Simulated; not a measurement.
# SnSiSeS2: results and run times by method

The system is a crystal of composition SnSiSeS2. A run at the r²SCAN level (10 atoms, 6×6×4 k mesh) needed 59 s, on 1 thread of an Intel Xeon 6975P-C (Granite Rapids). Every run below took under five minutes.

Cell: 10 atoms, space group Cmme, edges of 6.276, 6.276 and 11.719 Å, angles of 90°, 90° and 127.9°, 36.44 Å³ per atom. Single points with forces and stress, computed with an electronic-structure code. Settings: a 6×6×4 k mesh; no spin polarisation. Each run used 1 thread of an Intel Xeon 6975P-C (Granite Rapids).

| Method | Basis | Gap (eV) | Pressure (GPa) | Largest force (eV/Å) | Wall time | Notes |
| --- | --- | --- | --- | --- | --- | --- |
| PBE | PAW, 420 eV | none | 0.0 | 0.002 | 3.1 min | also bands on a path, DOS, Bader charges, populations and fields on a grid |
| r²SCAN | PAW, 500 eV | none | −1.1 | 0.349 | 59 s |  |

No ratio is drawn from the two times, since the runs differ in settings.

The r²SCAN run was launched with `dft run input.yaml --threads 1 --pin off --max-ram 2560MiB --backend cpu --events-out ev --progress --plain --runs-dir out`.

Times are wall-clock times, each measured once on a host shared with other jobs, which makes it rough. The program was a development build of December 2026, and later builds may differ in speed. The results hold for the settings shown, and need not be converged.
